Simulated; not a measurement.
# What PBEsol and HSE06 cost for Sr26Ti27ZnO81

The system is a supercell of composition Sr26Ti27ZnO81. A run at the HSE06 level (135 atoms, 1×1×1 shifted k mesh) needed 2.0 min, on one NVIDIA GB300 GPU and 8 threads of an Arm Neoverse V2. Every run below took under five minutes.

Cell: 135 atoms, edges of 11.674 Å, angles of 90°, 11.79 Å³ per atom. Single point with forces, populations and analysis of states, computed with an electronic-structure code. Settings: plane waves to 420 eV with PAW; a 1×1×1 shifted k mesh; no spin polarisation; symmetry off. HSE06 took 2.0 min on one NVIDIA GB300 GPU and 8 threads of an Arm Neoverse V2. Result: gap 3.85 eV, largest force 0.178 eV/Å.

Starting cell: 135 atoms, edges of 11.674 Å, angles of 90°, 11.79 Å³ per atom. Its atoms' positions may differ from those above. Relaxation of the atoms, computed with an electronic-structure code. Further output: populations. Settings: plane waves to 420 eV with PAW; a 1×1×1 shifted k mesh; no spin polarisation; symmetry off. PBEsol took 37 s on one NVIDIA GB300 GPU and 8 threads of an Arm Neoverse V2. Result: gap 2.30 eV.

The HSE06 run was launched with `dft run in.yaml --threads 8 --pin off --max-ram 118750MiB --runs-dir r --events-out ev --progress --plain --backend cuda --devices 0,`.

Times are wall-clock times, each measured once on a shared host, where other jobs can slow it. Other jobs may have used the GPU too. The program was a development build of December 2026, and later builds may differ in speed. Gaps lie between the cell's highest filled and lowest empty level on the k mesh. Results belong to these settings; their convergence is not shown here.
